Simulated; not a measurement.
The cost of calculations on Rh2O3

The system is a crystal of composition Rh2O3. A relaxation of cell and atoms at the r²SCAN+rVV10 level (10 atoms, 6×6×6 k mesh) finished in 2.1 min, on 4 threads of an Arm Neoverse V2.

Starting cell: 10 atoms, space group Fmmm, edges of 5.814, 6.647 and 4.952 Å, angles of 58°, 75.8° and 46.2°, 11.49 Å³ per atom. Relaxation of cell and atoms, run with an electronic-structure code. Settings: plane waves to 500 eV with PAW; a 6×6×6 k mesh; no spin polarisation. r²SCAN+rVV10 took 2.1 min on 4 threads of an Arm Neoverse V2. Result: relaxed volume 11.42 Å³/atom, no gap.

Starting cell: 10 atoms, space group Fmmm, edges of 6.121, 5.976 and 4.560 Å, angles of 69.5°, 66.2° and 44.3°, 10.60 Å³ per atom. Relaxation of cell and atoms, computed with an electronic-structure code. Settings: plane waves to 420 eV with PAW; a 6×6×6 k mesh; no spin polarisation. PBEsol took 2.1 min on 4 threads of an Arm Neoverse V2. Result: relaxed volume 11.49 Å³/atom, no gap.

The r²SCAN+rVV10 run was launched with:
    dft run input.yaml --threads 4 --pin off --max-ram 4608MiB --backend cpu --events-out ev --progress --plain --runs-dir out

Each time is the wall time of a single run on a shared host, where other jobs can slow it. The times of the program are those of a development build of December 2026. The results hold for the settings shown, and need not be converged.
